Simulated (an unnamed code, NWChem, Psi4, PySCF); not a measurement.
MgH2SO: results and run times by method

MgH2SO (SMILES [OH][Mg][SH]) has 5 atoms, and is taken here as neutral and with spin multiplicity 1. A run at the CCSD(T)/def2-TZVPP level (133 basis functions) needed 78 s in the unnamed code, on 4 threads of an Arm Neoverse N1.

Neighbour distances: Mg–S 2.28 Å, Mg–O 1.76 Å, S–H 1.34 Å, O–H 0.95 Å. Single points, computed with PySCF 2.14.0.

Method      Basis                      Energy (hartree)  Correlation energy (hartree)  HOMO–LUMO gap (eV)  Dipole (D)  Hardware                                                Notes
TPSS        def2-SVP (60 functions)    −674.57327        –                             4.29                1.76        1 thread, Intel Xeon at 2.5 GHz (Skylake/Cascade Lake)  also forces
HF          def2-SVP (60 functions)    −673.00146        –                             10.73               1.91        1 thread, Intel Xeon at 2.5 GHz (Skylake/Cascade Lake)  also forces
B3LYP       6-31G* (57 functions)      −674.77372        –                             5.30                2.11        1 thread, Intel Xeon at 2.5 GHz (Skylake/Cascade Lake)  Cartesian functions; also forces
PBE0        def2-SVP (60 functions)    −674.20014        –                             5.87                1.73        1 thread, Intel Xeon at 2.5 GHz (Skylake/Cascade Lake)  also forces
MP2         6-311G** (82 functions)    −673.76525        −0.48112                      –                   –           1 thread, Intel Xeon at 2.5 GHz (Skylake/Cascade Lake)  7 frozen orbitals; also forces
G₀W₀@TPSSh  def2-TZVP (112 functions)  –                 –                             9.38                –           1 thread, Arm Neoverse V1

The GW gap is that between quasiparticle levels.

Another geometry was used too. Neighbour distances: Mg–S 2.40 Å, Mg–O 1.76 Å, S–H 1.44 Å, O–H 1.07 Å. The geometry need not be a minimum. Single points with forces, run with the unnamed code. Settings: def2-TZVPP (133 functions). Each one ran with 4 threads of an Arm Neoverse N1.

Method     Energy (hartree)  Correlation energy (hartree)  Dipole (D)  Wall time  Notes
PBE-D4     −674.43323        –                             3.52        1.2 s
r²SCAN-D4  −674.71651        –                             3.87        2.9 s
ωB97M-V    −674.74767        –                             3.95        5.5 s
CCSD(T)    −673.94584        −0.67494                      –           78 s       7 frozen orbitals

With matching settings and hardware, r²SCAN-D4 took about 2.4 times as long as PBE-D4, ωB97M-V about 4.6 times and CCSD(T) about 65 times.

Neighbour distances: Mg–S 2.28 Å, Mg–O 1.76 Å, S–H 1.34 Å, O–H 0.95 Å. Single points, run with Psi4 1.11.

Method   Basis                    Energy (hartree)  Correlation energy (hartree)  HOMO–LUMO gap (eV)  Dipole (D)  Hardware                                        Notes
TPSS     def2-SVP (60 functions)  −674.57327        –                             4.29                1.76        1 thread, AMD EPYC 7R43 (Zen 3)                 also forces
B3LYP    6-31G* (57 functions)    −674.77372        –                             5.30                2.11        1 thread, AMD EPYC 7R43 (Zen 3)                 Cartesian functions; also forces
MP2      6-311G** (82 functions)  −673.76525        −0.48112                      –                   –           1 thread, AMD EPYC 7R43 (Zen 3)                 7 frozen orbitals
CISD     6-31+G* (69 functions)   −673.54597        −0.32481                      –                   –           1 thread, AMD EPYC 7R43 (Zen 3)                 11 frozen orbitals; density fitting; Cartesian functions
CCSD(T)  6-31G* (57 functions)    −674.86796        −0.36234                      –                   –           1 thread, Intel Xeon Platinum 8375C (Ice Lake)  11 frozen orbitals; unrestricted; sfX2C; Cartesian functions

No ratio to TPSS/def2-SVP is drawn for the higher levels, since the runs differ in hardware or settings.

The geometry is the same as just above. Single points, run with NWChem 7.3.0.

Method         Basis                            Energy (hartree)  Correlation energy (hartree)  Dipole (D)  Hardware                                        Notes
BLYP-D2        6-311+G** (94 functions)         −674.81881        –                             1.58        1 thread, AMD EPYC 9R14 (Zen 4)
r²SCAN-D3(BJ)  STO-3G                           −666.64660        –                             –           1 thread, Intel Xeon 6975P-C (Granite Rapids)
TPSSh          6-311++G(2d,2p) (117 functions)  −674.85283        –                             1.62        1 thread, Intel Xeon Platinum 8375C (Ice Lake)
MP2            6-31G* (54 functions)            −673.54294        −0.33274                      –           1 thread, Intel Xeon 6975P-C (Granite Rapids)   7 frozen orbitals

No ratio to BLYP-D2/6-311+G** is drawn for r²SCAN-D3(BJ)/STO-3G, TPSSh/6-311++G(2d,2p) or MP2/6-31G*, since the runs differ in hardware and settings.

The CCSD(T)/def2-TZVPP run was launched with:
    dft run in.yaml --threads 4 --pin off --events-out ev --progress --plain --max-ram 5222MiB

Each time is the wall time of a single run on a host shared with other jobs, which makes it rough. The times of the unnamed code are those of a development build of December 2026. Unless noted, its times include a search for a lower state from other starts. Results belong to these settings; their convergence is not shown here.
